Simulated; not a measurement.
ZnBSiH5O: results and run times by method

ZnBSiH5O (SMILES OB[SiH2][ZnH]) has 9 atoms, and is taken here as neutral and with spin multiplicity 1. A run at the CCSD(T)/def2-TZVPP level (238 basis functions) finished in 1.7 min, on 4 threads of an Arm Neoverse V1.

Neighbour distances include: Zn–Si 2.38 Å, B–Si 2.01 Å, B–O 1.35 Å, Zn–H 1.56 Å. Single points, run with an electronic-structure code. Hardware for each run: 4 threads of an Arm Neoverse V1.

Method     Basis                       Energy (hartree)  Correlation energy (hartree)  HOMO–LUMO gap (eV)  Dipole (D)  Wall time  Notes
LDA        def2-TZVPP (238 functions)  −2167.12795       –                             3.63                –           1.2 s
BLYP-D4    def2-TZVPP (238 functions)  −2172.10492       –                             3.73                –           1.9 s
B97M-V     def2-TZVPP (238 functions)  −2171.59939       –                             4.12                –           8.5 s
r²SCAN-D4  def2-TZVPP (238 functions)  −2171.94229       –                             4.20                1.77        4.4 s      also forces
HSE06-D4   def2-TZVPP (238 functions)  −2171.53856       –                             4.80                –           3.2 s
PBE0-D4    def2-TZVPP (238 functions)  −2171.55281       –                             5.55                –           2.9 s
ωB97X-V    def2-TZVPP (238 functions)  −2171.79129       –                             9.62                –           7.5 s
B2PLYP     def2-TZVPP (238 functions)  −2171.55746       –                             –                   –           4.9 s      16 frozen orbitals
MP2        def2-QZVPP (434 functions)  −2170.36591       −1.04918                      –                   –           18 s       16 frozen orbitals
RPA@PBE    def2-TZVPP (238 functions)  −2170.64446       −1.45934                      –                   –           4.7 s      16 frozen orbitals
CCSD(T)    def2-TZVPP (238 functions)  −2170.26449       −1.00240                      –                   –           1.7 min    16 frozen orbitals

With matching settings and hardware, B2PLYP/def2-TZVPP took about 4.1 times as long as LDA/def2-TZVPP, RPA@PBE/def2-TZVPP about 3.9 times and CCSD(T)/def2-TZVPP about 85 times. No ratio to LDA/def2-TZVPP is drawn for r²SCAN-D4/def2-TZVPP or MP2/def2-QZVPP, since the runs differ in settings.

The CCSD(T)/def2-TZVPP run was launched with:
    dft run in.yaml --threads 4 --pin off --events-out ev --progress --plain --max-ram 10444MiB

Times are wall-clock times, each measured once on a shared host, where other jobs can slow it. The program was a development build of December 2026, and later builds may differ in speed. Unless noted, its times include a search for a lower state from other starts. Results belong to these settings; their convergence is not shown here.
